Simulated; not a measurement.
# The cost of calculations on Si15C15Sb

The system is a supercell of composition Si15C15Sb with a charge of −1 per cell. A run at the HSE06 level (31 atoms, 1×1×1 shifted k mesh) took 6.3 s, on 8 threads of an Intel Xeon 6975P-C (Granite Rapids), building on an earlier run. Every run below took under ten seconds.

Cell: 31 atoms, edges of 6.188, 6.188 and 10.129 Å, angles of 90°, 90° and 120°, 10.83 Å³ per atom. Single points with forces, computed with an electronic-structure code. Settings: a 1×1×1 shifted k mesh; no spin polarisation. Each run used 8 threads of an Intel Xeon 6975P-C (Granite Rapids).
- LDA (plane waves to 420 eV with PAW (an earlier set)): 0.87 s; gap 0.88 eV, largest force 0.149 eV/Å
- PBE (plane waves to 550 eV with PAW (an earlier set)): 1.2 s; gap 0.94 eV, largest force 0.007 eV/Å
- r²SCAN (plane waves to 500 eV with PAW (an earlier set)): 1.5 s; gap 1.14 eV, largest force 0.186 eV/Å
- HSE06 (plane waves to 420 eV with PAW (an earlier set); started from an earlier run; also populations and analysis of states): 6.3 s; largest force 0.168 eV/Å

No ratio to PBE is drawn for r²SCAN or HSE06, since the runs differ in settings. At one k point in this cell, the results of HSE06 may be off.

The HSE06 run was launched with `dft run input.yaml --threads 8 --pin off --max-ram 19783MiB --backend cpu --events-out ev --progress --plain --runs-dir out`.

Each time is the wall time of a single run on a host shared with other jobs, which makes it rough. The program was a development build of December 2026, and later builds may differ in speed. Gaps lie between the cell's highest filled and lowest empty level on the k mesh. The 1×1×1 mesh is coarse, and a denser one would cost more. The results hold for the settings shown, and need not be converged.
